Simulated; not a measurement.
# The cost of calculations on C2H3FSi2

C2H3FSi2 (SMILES F[SiH]=C=C=[SiH2]) has 8 atoms, and is taken here as neutral and with spin multiplicity 1. A run at the r²SCAN-D4/def2-SVP level (93 basis functions) finished in 2.9 s, on 1 thread of an Arm Neoverse V2. Every run below took under ten seconds.

Neighbour distances: Si–F 1.62 Å, Si–C 1.76 to 1.77 Å, C–C 1.26 Å, Si–H 1.44 to 1.45 Å. Single points, run with an electronic-structure code. Each run used 1 thread of an Arm Neoverse V2.

| Method | Basis | Energy (hartree) | Wall time | Notes |
| --- | --- | --- | --- | --- |
| r²SCAN-D4 | def2-SVP (93 functions) | −756.28818 | 2.9 s | no search from other starts |
| HF | STO-3G (36 functions) | −745.56675 | 0.18 s |  |

No cost ratio is given, since the runs differ in settings.

The r²SCAN-D4/def2-SVP run was launched with `dft run input.yaml --threads 1 --pin off --max-ram 2610MiB --events-out events.jsonl --progress --plain --runs-dir runs`.

Times are wall-clock times, each measured once on a host shared with other jobs, which makes it rough. The program was a development build of December 2026, and later builds may differ in speed. Unless noted, its times include a search for a lower state from other starts. Results belong to these settings; their convergence is not shown here.
